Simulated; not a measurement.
The cost of calculations on Na2Sb

Na2Sb has 3 atoms, and is taken here with a charge of +1 and with spin multiplicity 3, which need not be its ground state. A run at the PBE0-D4/def2-TZVP level (114 basis functions) finished in 4.9 s, on 4 threads of an Arm Neoverse V1.

Neighbour distances: Na–Sb 2.87 Å, Na–Na 4.14 Å. Single points, computed with an electronic-structure code. Settings: def2-TZVP (114 functions); unrestricted; no search from other starts; core potential. Each one ran with 4 threads of an Arm Neoverse V1.

Method     Energy (hartree)  Wall time  Notes
PBE-D4     −564.42193        3.5 s      started from an earlier run
r²SCAN-D4  −564.69684        8.5 s      started from an earlier run
PBE0-D4    −564.46683        4.9 s

No ratio to PBE-D4 is drawn for r²SCAN-D4 or PBE0-D4, because of different settings or a start from an earlier run.

The PBE0-D4 run was launched with:
    dft run in.yaml --threads 4 --pin off --events-out ev --progress --plain --max-ram 3916MiB

Each time is the wall time of a single run on a host shared with other jobs, which makes it rough. The times of the program are those of a development build of December 2026. The results hold for the settings shown, and need not be converged.
